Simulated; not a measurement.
# How long does r²SCAN take for GaSiH3OCl?

GaSiH3OCl (SMILES [SiH2+][O][GaH][Cl]) has 7 atoms, and is taken here with a charge of +1 and with spin multiplicity 1. A run at the r²SCAN-D4/def2-SVP level (97 basis functions) took 1.8 s, on 1 thread of an Intel Xeon 6975P-C (Granite Rapids).

Neighbour distances include: Ga–Cl 2.06 Å, Ga–O 2.01 Å, Si–O 1.55 Å, Ga–H 1.53 Å. Single points, computed with an electronic-structure code. Each run used 1 thread of an Intel Xeon 6975P-C (Granite Rapids).

| Method | Basis | Energy (hartree) | HOMO–LUMO gap (eV) | Wall time | Notes |
| --- | --- | --- | --- | --- | --- |
| r²SCAN-D4 | def2-SVP (97 functions) | −2750.73792 | 4.45 | 1.8 s | no search from other starts |
| HF | STO-3G (44 functions) | −2716.54830 | – | 0.26 s |  |

No cost ratio is given, since the runs differ in settings.

The r²SCAN-D4/def2-SVP run was launched with `dft run input.yaml --threads 1 --pin off --max-ram 2610MiB --events-out events.jsonl --progress --plain --runs-dir runs`.

Each time is the wall time of a single run on a shared host, where other jobs can slow it. The program was a development build of December 2026, and later builds may differ in speed. Unless noted, its times include a search for a lower state from other starts. The results hold for the settings shown, and need not be converged.
